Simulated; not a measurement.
# What PBE and r²SCAN cost for Hf2Ga

The system is a crystal of composition Hf2Ga. A run at the r²SCAN level (6 atoms, 6×6×6 k mesh) finished in 70 s, on 1 thread of an Intel Xeon at 2.5 GHz (Skylake/Cascade Lake). Every run below took under five minutes.

Cell: 6 atoms, space group P6_3/mmc, edges of 4.812, 4.812 and 5.850 Å, angles of 90°, 90° and 120°, 19.55 Å³ per atom. Single points with forces and stress, run with an electronic-structure code. Settings: a 6×6×6 k mesh; no spin polarisation. Hardware for each run: 1 thread of an Intel Xeon at 2.5 GHz (Skylake/Cascade Lake).
- PBE (plane waves to 420 eV with PAW; also bands on a path, DOS, Bader charges and populations): 3.6 min; no gap, pressure 0.0 GPa
- r²SCAN (plane waves to 500 eV with PAW): 70 s; no gap, pressure −2.2 GPa

No cost ratio is given, since the runs differ in settings.

The r²SCAN run was launched with `dft run input.yaml --threads 1 --pin off --max-ram 2560MiB --backend cpu --events-out ev --progress --plain --runs-dir out`.

Times are wall-clock times, each measured once on a shared host, where other jobs can slow it. The program was a development build of December 2026, and later builds may differ in speed. Results belong to these settings; their convergence is not shown here.
